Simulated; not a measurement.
# C4H10N2: results and run times by method

C4H10N2 (SMILES CN=CC(C)N) has 16 atoms, and is taken here as neutral and with spin multiplicity 1. A run at the CCSD(T)/def2-SVP level (134 basis functions) took 19 s, on 4 threads of an Arm Neoverse V1. Every run below took under a minute.

Neighbour distances: C–N 1.28 to 1.47 Å, C–C 1.52 to 1.53 Å, N–H 1.03 Å, C–H 1.11 to 1.12 Å. Single points, computed with an electronic-structure code. Each one ran with 4 threads of an Arm Neoverse V1.
- MP2 (def2-TZVPP, 326 functions; 6 frozen orbitals): 8.1 s; energy −267.36212 hartree, correlation energy −1.10572 hartree
- CCSD(T) (def2-SVP, 134 functions; 6 frozen orbitals): 19 s; energy −266.95515 hartree, correlation energy −0.99905 hartree

No ratio is drawn from the two times, since the runs differ in settings.

Another geometry was used too. Neighbour distances: C–N 1.25 to 1.46 Å, C–C 1.51 to 1.53 Å, N–H 1.01 to 1.02 Å, C–H 1.09 Å. Single point, run with an electronic-structure code. Settings: def2-SVP (134 functions); no search from other starts. r²SCAN-D4 took 1.6 s on 4 threads of an Arm Neoverse V1. Result: energy −267.55336 hartree.

The CCSD(T)/def2-SVP run was launched with `dft run input.yaml --threads 4 --pin off --max-ram 7830MiB --events-out events.jsonl --progress --plain --runs-dir runs`.

Each time is the wall time of a single run on a host shared with other jobs, which makes it rough. The times of the program are those of a development build of December 2026. Unless noted, its times include a search for a lower state from other starts. The results hold for the settings shown, and need not be converged.
